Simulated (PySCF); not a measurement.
# How long does PBE0 take for BeBH5O3?

BeBH5O3 has 10 atoms, and is taken here as neutral and with spin multiplicity 1. An NMR calculation at the PBE0/pcSseg-2 level (235 basis functions) needed 35 s in PySCF, on 1 thread of an Arm Neoverse V1. Every run below took under a minute.

Neighbour distances: B–O 1.34 to 1.42 Å, Be–O 1.68 Å, O–H 0.96 to 0.99 Å, Be–H 1.36 to 1.38 Å. TDDFT calculation with polarisability, computed with PySCF 2.14.0 (with in-house routines). Settings: def2-SVPD (141 functions); density fitting. CAM-B3LYP (6 singlets and 2 triplets) took 20 s on 1 thread of an Arm Neoverse V1. Result: lowest singlet excitation 6.12 eV, HOMO–LUMO gap 9.20 eV.

The geometry is the same as above. NMR calculation with field gradients, run with PySCF 2.14.0 (with in-house routines). Settings: pcSseg-2 (235 functions); density fitting. PBE0 took 35 s on 1 thread of an Arm Neoverse V1. Result: mean H shielding 26.36 ppm, HOMO–LUMO gap 7.34 eV.

Times are wall-clock times, each measured once on a host shared with other jobs, which makes it rough. The results hold for the settings shown, and need not be converged.
